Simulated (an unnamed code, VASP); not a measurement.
Mo9Al at 2 levels of theory: results, times and hardware

The system is a slab of composition Mo9Al. A relaxation of the atoms at the r²SCAN level (10 atoms, 12×8×1 k mesh) took 90 s in the unnamed code, on 4 threads of an AMD EPYC 9R45 (Zen 5).

Starting cell: 10 atoms, edges of 3.151, 4.456 and 20.912 Å, angles of 90°. Relaxation of the atoms, computed with the unnamed code. Further output: fields on a grid. Settings: plane waves to 500 eV with PAW (an earlier set); a 12×8×1 k mesh; no spin polarisation. r²SCAN took 90 s on 4 threads of an AMD EPYC 9R45 (Zen 5). Result: no gap.

Another structure of this composition: 10 atoms, edges of 3.160, 4.470 and 20.939 Å, angles of 90°. Single point with forces, stress and fields on a grid, run with VASP 6.6.1. Settings: plane waves to 400 eV with PAW (Al, Mo_sv); a 12×8×1 k mesh; no spin polarisation; PBE. Result: no gap, largest force 0.038 eV/Å.

The r²SCAN run was launched with:
    dft run input.yaml --threads 4 --pin off --max-ram 10240MiB --backend cpu --events-out ev --progress --plain --runs-dir out

Times are wall-clock times, each measured once on a shared host, where other jobs can slow it. The unnamed code was a development build of December 2026, and later builds may differ in speed. The results hold for the settings shown, and need not be converged.
